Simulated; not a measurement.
# How long does RPA@HF take for CH7GaSi2?

CH7GaSi2 has 11 atoms, and is taken here with a charge of +1 and with spin multiplicity 2. A run at the RPA@HF/pcseg-2 level (239 basis functions) took 33 s, on 4 threads of an Arm Neoverse V1. Every run below took under a minute.

Neighbour distances include: Ga–Si 2.45 Å, Ga–C 2.10 Å, Si–Si 2.38 Å, Si–C 1.93 Å. The geometry need not be a minimum. Single point, run with an electronic-structure code. Settings: pcseg-2 (239 functions); restricted open-shell. RPA@HF (20 frozen orbitals) took 33 s on 4 threads of an Arm Neoverse V1. Result: energy −2543.45633 hartree, correlation energy −0.68609 hartree.

Another geometry was used too. Neighbour distances include: Ga–Si 2.46 to 2.84 Å, Ga–C 1.98 Å, Si–Si 2.43 Å, Si–C 1.88 Å. The geometry need not be a minimum. Single point, run with an electronic-structure code. Settings: def2-SVPD (162 functions); unrestricted. B3LYP-D4 took 9.0 s on 4 threads of an Arm Neoverse V1. Result: energy −2545.44414 hartree.

The RPA@HF/pcseg-2 run was launched with `dft run in.yaml --threads 4 --pin off --events-out ev --progress --plain --max-ram 10444MiB`.

Times are wall-clock times, each measured once on a shared host, where other jobs can slow it. The times of the program are those of a development build of December 2026. Unless noted, its times include a search for a lower state from other starts. Results belong to these settings; their convergence is not shown here.
